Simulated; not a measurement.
# What PBE and HSE06 cost for Zr31O63

The system is a supercell of composition Zr31O63 with a charge of −1 per cell. A run at the HSE06 level (94 atoms, 1×1×1 k mesh) finished in 12 min, on 8 threads of an Intel Xeon at 2.5 GHz (Skylake/Cascade Lake), building on an earlier run.

Cell: 94 atoms, edges of 10.241, 10.241 and 10.568 Å, angles of 90°, 11.79 Å³ per atom. Single points with forces, computed with an electronic-structure code. Settings: a 1×1×1 k mesh; spin-polarised; total moment held. Each run used 8 threads of an Intel Xeon at 2.5 GHz (Skylake/Cascade Lake).

| Method | Basis | Gap (eV) | Largest force (eV/Å) | Net moment (μB) | Wall time | Notes |
| --- | --- | --- | --- | --- | --- | --- |
| PBE | PAW (an earlier set), 420 eV | 0.50 | 0.031 | 1.00 | 20 s | started from an earlier run |
| r²SCAN | PAW (an earlier set), 500 eV | 1.03 | 0.504 | 1.00 | 87 s |  |
| HSE06 | PAW (an earlier set), 420 eV | 2.24 | 0.900 | 1.00 | 12 min | started from an earlier run; also populations, field gradients and analysis of states |

No ratio to PBE is drawn for r²SCAN or HSE06, since the runs differ in settings. From PBE to HSE06 the gap goes from 0.50 to 2.24 eV.

The HSE06 run was launched with `dft run input.yaml --threads 8 --pin off --max-ram 19783MiB --backend cpu --events-out ev --progress --plain --runs-dir out`.

Each time is the wall time of a single run on a shared host, where other jobs can slow it. The times of the program are those of a development build of December 2026. With spin, its times can include a search for a lower state. Gaps lie between the cell's highest filled and lowest empty level on the k mesh. Results belong to these settings; their convergence is not shown here.
